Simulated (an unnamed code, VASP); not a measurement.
# What r²SCAN cost for CdTeI6

The system is a crystal of composition CdTeI6. A relaxation of cell and atoms at the r²SCAN+rVV10 level (8 atoms, 6×6×2 k mesh) needed 3.7 h in VASP, with 1 MPI rank on an Intel Xeon.

Starting cell: 8 atoms, space group P4/mmm, edges of 4.412, 4.412 and 14.541 Å, angles of 90°, 35.38 Å³ per atom. Relaxation of cell and atoms, computed with VASP 6.6.1. Settings: plane waves to 550 eV with PAW (Cd, I, Te); a 6×6×2 k mesh; no spin polarisation. r²SCAN+rVV10 took 3.7 h with 1 MPI rank on an Intel Xeon. Result: relaxed volume 36.66 Å³/atom, no gap.

The time of r²SCAN+rVV10 includes a first relaxation with PBE, which took 97 min.

Starting cell: 8 atoms, space group P1, edges of 4.407, 4.386 and 14.522 Å, angles of 89.6°, 90.4° and 89.5°, 35.08 Å³ per atom. Relaxation of cell and atoms, computed with the unnamed code. Settings: plane waves to 420 eV with PAW; a 4×4×2 k mesh; no spin polarisation; PBEsol. Result: relaxed volume 35.62 Å³/atom, no gap.

Each step of the r²SCAN+rVV10 run was launched with `mpirun -np 1 vasp_std > vasp.out`.

Each time is the wall time of a single run on a host shared with other jobs, which makes it rough. Results belong to these settings; their convergence is not shown here.
